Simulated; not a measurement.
# C5H9GeN: results and run times by method

C5H9GeN (SMILES Cc1ccc[n]1[GeH3]) has 16 atoms, and is taken here as neutral and with spin multiplicity 1. A run at the CCSD(T)/def2-SVP level (161 basis functions) needed 4.4 min, on 2 threads of an AMD EPYC (Zen 3). Every run below took under five minutes.

Neighbour distances include: Ge–N 1.88 Å, C–N 1.39 Å, C–C 1.39 to 1.50 Å, Ge–H 1.54 to 1.55 Å. Single points, computed with an electronic-structure code. Hardware for each run: 2 threads of an AMD EPYC (Zen 3).

| Method | Basis | Energy (hartree) | Correlation energy (hartree) | Wall time | Notes |
| --- | --- | --- | --- | --- | --- |
| MP2 | def2-TZVPP (360 functions) | −2325.75727 | −1.28556 | 64 s | 15 frozen orbitals |
| CCSD(T) | def2-SVP (161 functions) | −2325.10302 | −1.16546 | 4.4 min | 15 frozen orbitals |

No cost ratio is given, since the runs differ in settings.

Another geometry was used too. Neighbour distances include: Ge–N 1.83 Å, C–N 1.37 to 1.38 Å, C–C 1.36 to 1.49 Å, Ge–H 1.49 to 1.50 Å. Single point, computed with an electronic-structure code. Settings: def2-SVP (161 functions); no search from other starts. r²SCAN-D4 took 9.6 s on 2 threads of an AMD EPYC (Zen 3). Result: energy −2327.09866 hartree, HOMO–LUMO gap 5.04 eV.

The CCSD(T)/def2-SVP run was launched with `dft run input.yaml --threads 2 --pin off --max-ram 5220MiB --events-out events.jsonl --progress --plain --runs-dir runs`.

Each time is the wall time of a single run on a shared host, where other jobs can slow it. The times of the program are those of a development build of December 2026. Unless noted, its times include a search for a lower state from other starts. Results belong to these settings; their convergence is not shown here.
